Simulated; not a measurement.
# Timings for CClGeO: r²SCAN, CCSD(T) and more

CClGeO (SMILES O=[C]=[Ge][Cl]) has 4 atoms, and is taken here as neutral and with spin multiplicity 2. A run at the CCSD(T)/def2-SVP level (78 basis functions) finished in 29 s, on 1 thread of an Intel Xeon at 2.5 GHz (Skylake/Cascade Lake). Every run below took under a minute.

Neighbour distances: Ge–Cl 2.25 Å, Ge–C 2.05 Å, C–O 1.15 Å. Single points, run with an electronic-structure code. Settings: unrestricted. Each run used 1 thread of an Intel Xeon at 2.5 GHz (Skylake/Cascade Lake).
- PBE0 (def2-TZVPD, 177 functions; also forces): 29 s; energy −2650.06257 hartree, dipole 2.15 D
- MP2 (def2-TZVPP, 152 functions; 16 frozen orbitals): 15 s; energy −2648.44464 hartree, correlation energy −0.76976 hartree
- CCSD(T) (def2-SVP, 78 functions; 16 frozen orbitals): 29 s; energy −2647.77390 hartree, correlation energy −0.66364 hartree

No ratio to PBE0/def2-TZVPD is drawn for MP2/def2-TZVPP or CCSD(T)/def2-SVP, since the runs differ in settings.

Another geometry was used too. Neighbour distances: Ge–Cl 2.16 Å, Ge–C 1.95 Å, C–O 1.16 Å. Single point, computed with an electronic-structure code. Settings: def2-SVP (78 functions); unrestricted; no search from other starts. r²SCAN-D4 took 5.7 s on 1 thread of an Intel Xeon at 2.5 GHz (Skylake/Cascade Lake). Result: energy −2649.95345 hartree.

The CCSD(T)/def2-SVP run was launched with `dft run input.yaml --threads 1 --pin off --max-ram 2610MiB --events-out events.jsonl --progress --plain --runs-dir runs`.

Times are wall-clock times, each measured once on a host shared with other jobs, which makes it rough. The times of the program are those of a development build of December 2026. Unless noted, its times include a search for a lower state from other starts. Results belong to these settings; their convergence is not shown here.
